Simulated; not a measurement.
# GaAl3: results and run times by method

GaAl3 has 4 atoms, and is taken here with a charge of −1 and with spin multiplicity 4, which need not be its ground state. A run at the CCSD(T)/def2-TZVPD level (183 basis functions) needed 2.2 min, on 2 threads of an Arm Neoverse V2, building on an earlier run. Every run below took under five minutes.

Neighbour distances: Ga–Al 2.62 Å, Al–Al 2.60 to 2.62 Å. Single points, computed with an electronic-structure code. Settings: unrestricted; no search from other starts. Each one ran with 2 threads of an Arm Neoverse V2.

| Method | Basis | Energy (hartree) | Correlation energy (hartree) | Wall time | Notes |
| --- | --- | --- | --- | --- | --- |
| BLYP-D4 | def2-TZVPD (183 functions) | −2652.27390 | – | 8.0 s | started from an earlier run |
| PBE-D4 | def2-TZVPD (183 functions) | −2651.50634 | – | 6.0 s | started from an earlier run |
| r²SCAN-D4 | def2-TZVPD (183 functions) | −2652.09216 | – | 37 s | started from an earlier run |
| HF | 6-31G (66 functions) | −2648.57677 | – | 1.2 s |  |
| B3LYP-D4 | def2-TZVPD (183 functions) | −2652.28889 | – | 12 s | started from an earlier run |
| PBE0-D4 | def2-TZVPD (183 functions) | −2651.59520 | – | 13 s | started from an earlier run |
| r²SCANh-D4 | def2-TZVPD (183 functions) | −2652.07329 | – | 48 s | started from an earlier run |
| B2PLYP | def2-TZVPD (183 functions) | −2651.45430 | – | 21 s | 24 frozen orbitals; started from an earlier run |
| RPA@PBE | def2-TZVPD (183 functions) | −2649.65497 | −0.72246 | 9.0 s | 24 frozen orbitals; started from an earlier run |
| CCSD(T) | def2-TZVPD (183 functions) | −2649.46910 | −0.47708 | 2.2 min | 24 frozen orbitals; started from an earlier run |

No ratio to PBE-D4/def2-TZVPD is drawn for the higher levels, because of different settings or a start from an earlier run. The highest filled level lies above zero in at least one run, where the extra charge is then held only by the finite basis. ⟨S²⟩ of the unrestricted determinant reaches 4.16, against 3.75 for a pure spin state. The T1 diagnostic reaches 0.051, so coupled cluster is less dependable here than usual.

The CCSD(T)/def2-TZVPD run was launched with `dft run in.yaml --threads 2 --pin off --events-out ev --progress --plain --max-ram 4352MiB`.

Each time is the wall time of a single run on a host shared with other jobs, which makes it rough. The times of the program are those of a development build of December 2026. Results belong to these settings; their convergence is not shown here.
